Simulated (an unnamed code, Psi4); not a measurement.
# What PBE and CCSD(T) cost for InHIF

InHIF has 4 atoms, and is taken here with a charge of −1 and with spin multiplicity 2. A run at the CCSD(T)/def2-SVPD level (98 basis functions) finished in 94 s in the unnamed code, on 1 thread of an AMD EPYC 9R45 (Zen 5).

Neighbour distances: In–I 2.63 Å, In–F 1.94 Å, In–H 1.70 Å. Single points, computed with the unnamed code. Settings: def2-SVPD (98 functions); unrestricted; core potential. Each run used 1 thread of an AMD EPYC 9R45 (Zen 5).

| Method | Energy (hartree) | Correlation energy (hartree) | Wall time | Notes |
| --- | --- | --- | --- | --- |
| PBE | −588.18783 | – | 10 s |  |
| SVWN5 | −586.94009 | – | 5.7 s |  |
| r²SCAN | −588.43937 | – | 40 s |  |
| HF | −585.88244 | – | 13 s |  |
| B3LYP | −588.45688 | – | 18 s |  |
| BHLYP | −588.12352 | – | 14 s |  |
| PBE0 | −588.21012 | – | 29 s |  |
| MP2 | −586.30910 | −0.42667 | 8.1 s | 9 frozen orbitals |
| CCSD(T) | −586.34034 | −0.45790 | 94 s | 9 frozen orbitals |

No ratio to PBE is drawn for the higher levels, because of different settings or searches for a lower state. The highest filled level lies above zero in at least one run, where the extra charge is then held only by the finite basis. MP2 gives 93 % of the correlation energy of CCSD(T).

The geometry is the same as above. Single points, run with Psi4 1.11. Settings: def2-SVPD (98 functions); unrestricted; core potential. Hardware for each run: 1 thread of an Intel Xeon Platinum 8488C (Sapphire Rapids).

| Method | Energy (hartree) | Correlation energy (hartree) | Notes |
| --- | --- | --- | --- |
| ωB97X-V | −588.21546 | – |  |
| DSD-PBEP86 | −587.18956 | – | 9 frozen orbitals; density fitting for correlation |
| MP3 | −586.30883 | −0.44424 | 9 frozen orbitals |

No ratio to ωB97X-V is drawn for DSD-PBEP86 or MP3, since the runs differ in settings. The highest filled level lies above zero in at least one run, where the extra charge is then held only by the finite basis.

The CCSD(T) run was launched with `dft run in.yaml --threads 1 --pin off --max-ram 2610MiB --events-out events.jsonl --progress --plain --runs-dir runs`.

Times are wall-clock times, each measured once on a host shared with other jobs, which makes it rough. The unnamed code was a development build of December 2026, and later builds may differ in speed. Unless noted, its times include a search for a lower state from other starts. Results belong to these settings; their convergence is not shown here.
